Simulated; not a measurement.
# Timings for Ga64As63O: PBE and r²SCAN

The system is a supercell of composition Ga64As63O with a charge of +1 per cell. A run at the r²SCAN level (128 atoms, 2×2×2 shifted k mesh) took 50 s, on one NVIDIA H100 GPU and 4 threads of an AMD EPYC 7R13 (Zen 3).

Cell: 128 atoms, edges of 16.023 Å, angles of 60°, 22.72 Å³ per atom. Single points with forces, run with an electronic-structure code. Settings: a 2×2×2 shifted k mesh; no spin polarisation. Each run used one NVIDIA H100 GPU and 4 threads of an AMD EPYC 7R13 (Zen 3).

| Method | Basis | Gap (eV) | Largest force (eV/Å) | Wall time | Notes |
| --- | --- | --- | --- | --- | --- |
| PBE | PAW (an earlier set), 420 eV | 0.32 | 0.076 | 70 s | started from an earlier run; also populations and analysis of states |
| r²SCAN | PAW (an earlier set), 500 eV | 0.55 | 0.087 | 50 s |  |

No cost ratio is given, since the runs differ in settings.

Times are wall-clock times, each measured once on a host shared with other jobs, which makes it rough. Other jobs may have used the GPU too. The times of the program are those of a development build of December 2026. Gaps lie between the cell's highest filled and lowest empty level on the k mesh. Results belong to these settings; their convergence is not shown here.
